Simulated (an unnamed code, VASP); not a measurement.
# TaPb3: results and run times by method

The system is a crystal of composition TaPb3. A run at the r²SCAN level (4 atoms, 7×7×7 k mesh) finished in 84 s in VASP, with 1 MPI rank on an Intel Xeon 6975P-C (Granite Rapids).

Starting cell: 4 atoms, space group Pm-3m, edges of 3.897 Å, angles of 90°, 14.79 Å³ per atom. Relaxation of cell and atoms, computed with the unnamed code. Settings: plane waves to 420 eV with PAW; a 6×6×6 k mesh; no spin polarisation; PBE. Result: relaxed volume 26.45 Å³/atom, no gap.

Another cell: 4 atoms, space group Pm-3m, edges of 4.650 Å, angles of 90°, 25.14 Å³ per atom. Single point, computed with VASP 6.6.1. Settings: plane waves to 550 eV with PAW (Pb_d, Ta_pv); a 7×7×7 k mesh; no spin polarisation. r²SCAN took 84 s with 1 MPI rank on an Intel Xeon 6975P-C (Granite Rapids). Result: no gap, pressure 2.0 GPa.

The time of r²SCAN includes a first step with PBE, which took 21 s.

Each step of the r²SCAN run was launched with `mpirun -np 1 vasp_std > vasp.out`.

Each time is the wall time of a single run on a shared host, where other jobs can slow it. The unnamed code was a development build of December 2026. The results hold for the settings shown, and need not be converged.
